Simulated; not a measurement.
# The cost of calculations on CH7MoN3

CH7MoN3 has 12 atoms, and is taken here as neutral and with spin multiplicity 1. A run at the CCSD(T)/def2-SVP level (122 basis functions) took 40 s, on 2 threads of an Arm Neoverse V1.

Neighbour distances: Mo–N 1.72 to 1.95 Å, Mo–C 1.88 Å, N–H 1.01 to 1.02 Å, C–H 1.10 to 1.11 Å. Single points, run with an electronic-structure code. Settings: core potential. Each run used 2 threads of an Arm Neoverse V1.

| Method | Basis | Energy (hartree) | Correlation energy (hartree) | Wall time | Notes |
| --- | --- | --- | --- | --- | --- |
| MP2 | def2-TZVPP (278 functions) | −274.30198 | −1.43754 | 12 s | 4 frozen orbitals |
| CCSD(T) | def2-SVP (122 functions) | −273.73266 | −1.14553 | 40 s | 4 frozen orbitals |

No ratio is drawn from the two times, since the runs differ in settings.

Another geometry was used too. Neighbour distances: Mo–N 1.73 to 1.93 Å, Mo–C 1.92 Å, N–H 1.02 Å, C–H 1.09 to 1.10 Å. Single point, computed with an electronic-structure code. Settings: def2-SVP (122 functions); no search from other starts; core potential. r²SCAN-D4 took 2.8 s on 2 threads of an Arm Neoverse V1. Result: energy −274.56788 hartree, HOMO–LUMO gap 3.35 eV.

The CCSD(T)/def2-SVP run was launched with `dft run input.yaml --threads 2 --pin off --max-ram 5220MiB --events-out events.jsonl --progress --plain --runs-dir runs`.

Each time is the wall time of a single run on a host shared with other jobs, which makes it rough. The times of the program are those of a development build of December 2026. Unless noted, its times include a search for a lower state from other starts. The results hold for the settings shown, and need not be converged.
